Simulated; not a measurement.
# The cost of calculations on SrPbSe2

The system is a crystal of composition SrPbSe2. A run at the G₀W₀@PBE level (4 atoms, 4×4×2 k mesh) took 3.8 min, on 2 threads of an Arm Neoverse V1. Every run below took under five minutes.

Cell: 4 atoms, space group P4/mmm, edges of 4.401, 4.401 and 6.240 Å, angles of 90°, 30.21 Å³ per atom. Single points, computed with an electronic-structure code. Settings: no spin polarisation.
- PBE (plane waves to 420 eV with PAW; 6×6×4 mesh; also forces, stress and bands on a path): 8.8 s on 2 threads of an Arm Neoverse V1; gap 0.90 eV, pressure 0.7 GPa
- r²SCAN (plane waves to 500 eV with PAW; 6×6×4 mesh; also forces, stress and bands on a path): 15 s on 2 threads of an Arm Neoverse V1; gap 1.18 eV, pressure 0.0 GPa
- HSE06 (plane waves to 420 eV with PAW; 4×4×2 mesh; also forces, stress and bands on a path): 38 s on 4 threads of an Arm Neoverse V1; gap 1.33 eV, pressure 0.6 GPa
- PBE0 (plane waves to 420 eV with PAW; 4×4×4 mesh; also forces, stress and bands on a path): 2.3 min on 2 threads of an Arm Neoverse V1; gap 1.93 eV, pressure −0.1 GPa
- G₀W₀@PBE (plane waves to 420 eV with PAW; 4×4×2 mesh; 360 empty bands; screening to 120 eV; contour deformation): 3.8 min on 2 threads of an Arm Neoverse V1; gap 1.25 eV

No ratio to PBE is drawn for the higher levels, since the runs differ in hardware or settings. The 1.25 eV of G₀W₀@PBE is a quasiparticle gap; its starting point has 0.87 eV.

Starting cell: 4 atoms, space group P4/mmm, edges of 4.421, 4.421 and 6.272 Å, angles of 90°, 30.65 Å³ per atom. Relaxation of cell and atoms, run with an electronic-structure code. Settings: plane waves to 500 eV with PAW; a 6×6×4 k mesh; no spin polarisation. r²SCAN took 36 s on 2 threads of an Arm Neoverse V1. Result: relaxed volume 30.21 Å³/atom, gap 1.18 eV.

The G₀W₀@PBE run was launched with `dft run input.yaml --threads 2 --pin off --max-ram 2211MiB --backend cpu --events-out ev --progress --plain --runs-dir out`.

Times are wall-clock times, each measured once on a host shared with other jobs, which makes it rough. The times of the program are those of a development build of December 2026. Gaps are read on the k mesh, which can miss the band edges. The results hold for the settings shown, and need not be converged.
